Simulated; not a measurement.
The cost of calculations on Al5F3

Al5F3 has 8 atoms, and is taken here as neutral and with spin multiplicity 1. A run at the PBE0-D4/def2-TZVP level (278 basis functions) needed 4.6 s, on 4 threads of an Intel Xeon 6975P-C (Granite Rapids).

Neighbour distances: Al–Al 2.60 to 2.91 Å, Al–F 1.80 to 2.01 Å. Single points, computed with an electronic-structure code. Settings: def2-TZVP (278 functions); no search from other starts. Each one ran with 4 threads of an Intel Xeon 6975P-C (Granite Rapids).

Method     Energy (hartree)  HOMO–LUMO gap (eV)  Wall time  Notes
PBE-D4     −1511.11969       0.47                2.4 s      started from an earlier run
revPBE-D4  −1511.70956       0.48                2.4 s      started from an earlier run
PBE0-D4    −1511.20207       1.59                4.6 s

No ratio to PBE-D4 is drawn for PBE0-D4, since the runs differ in settings.

The PBE0-D4 run was launched with:
    dft run in.yaml --threads 4 --pin off --events-out ev --progress --plain --max-ram 8704MiB

Each time is the wall time of a single run on a shared host, where other jobs can slow it. The program was a development build of December 2026, and later builds may differ in speed. Results belong to these settings; their convergence is not shown here.
